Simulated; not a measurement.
# Mn2Cu: results and run times by method

Mn2Cu has 3 atoms, and is taken here with a charge of −1 and with spin multiplicity 9, which need not be its ground state. A run at the PBE0-D4/def2-TZVPD level (144 basis functions) needed 28 s, on 4 threads of an Arm Neoverse V2, building on an earlier run. Every run below took under five minutes.

Neighbour distances: Mn–Cu 2.46 Å. Single points, run with an electronic-structure code. Settings: def2-TZVPD (144 functions); unrestricted; no search from other starts; started from an earlier run. Each one ran with 4 threads of an Arm Neoverse V2.
- PBE-D4 (also forces): 26 s; energy −3941.82173 hartree
- r²SCAN-D4: 42 s; energy −3942.47028 hartree
- PBE0-D4: 28 s; energy −3941.84150 hartree
- r²SCAN0-D4: 42 s; energy −3942.36351 hartree
- ωB97M-V: 2.1 min; energy −3942.27273 hartree

No ratio to PBE-D4 is drawn for the higher levels, since the runs differ in settings. The highest filled level lies above zero in at least one run, where the extra charge is then held only by the finite basis. ⟨S²⟩ of the unrestricted determinant reaches 21.89, against 20.00 for a pure spin state.

The PBE0-D4 run was launched with `dft run in.yaml --threads 4 --pin off --events-out ev --progress --plain --max-ram 3916MiB`.

Times are wall-clock times, each measured once on a host shared with other jobs, which makes it rough. The times of the program are those of a development build of December 2026. The results hold for the settings shown, and need not be converged.
